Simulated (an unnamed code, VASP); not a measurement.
# Timings for Ca2NH: PBE, HSE06 and more

The system is a crystal of composition Ca2NH. A run at the HSE06 level (16 atoms, 4×4×4 k mesh) finished in 79 s in the unnamed code, on 6 threads of an AMD EPYC 9R45 (Zen 5).

Cell: 16 atoms, space group Fd-3m, edges of 7.115 Å, angles of 60°, 15.92 Å³ per atom. Single points with forces, stress, DOS, Bader charges, populations and fields on a grid, run with the unnamed code. Settings: no spin polarisation. Each run used 6 threads of an AMD EPYC 9R45 (Zen 5).

| Method | Basis | k mesh | Gap (eV) | Pressure (GPa) | Largest force (eV/Å) | Wall time | Notes |
| --- | --- | --- | --- | --- | --- | --- | --- |
| r²SCAN | PAW (an earlier set), 500 eV | 6×6×6 | 1.91 | 0.0 | 0.003 | 16 s | also bands on a path |
| HSE06 | PAW (an earlier set), 420 eV | 4×4×4 | 2.43 | 0.0 | 0.100 | 79 s | also bands on a path |
| PBE0 | PAW (an earlier set), 420 eV | 4×4×4 | 3.14 | 0.0 | 0.109 | 29 s |  |

No ratio to r²SCAN is drawn for HSE06 or PBE0, since the runs differ in settings.

Another cell: 16 atoms, space group Fd-3m, edges of 7.163 Å, angles of 60°, 16.24 Å³ per atom. Single points with forces and stress, run with VASP 6.6.1. Settings: a 5×5×5 k mesh; no spin polarisation.

| Method | Basis | Gap (eV) | Pressure (GPa) | Largest force (eV/Å) | Notes |
| --- | --- | --- | --- | --- | --- |
| PBE | PAW (Ca_sv, H, N), 520 eV | 1.65 | −0.1 | 0.046 |  |
| r²SCAN | PAW (Ca_sv, H, N), 580 eV | 1.88 | −0.8 | 0.004 | also field gradients |

Starting cell: 16 atoms, space group Fd-3m, edges of 7.169 Å, angles of 60°, 16.28 Å³ per atom. Relaxation of cell and atoms, computed with the unnamed code. Settings: plane waves to 500 eV with PAW (an earlier set); a 6×6×6 k mesh; no spin polarisation. r²SCAN took 15 s on 6 threads of an AMD EPYC 9R45 (Zen 5). Result: relaxed volume 15.92 Å³/atom, gap 1.91 eV.

The HSE06 run was launched with `dft run input.yaml --threads 6 --pin off --max-ram 14336MiB --backend cpu --events-out ev --progress --plain --runs-dir out`.

Times are wall-clock times, each measured once on a shared host, where other jobs can slow it. The times of the unnamed code are those of a development build of December 2026. Gaps are read on the k mesh, which can miss the band edges. Results belong to these settings; their convergence is not shown here.
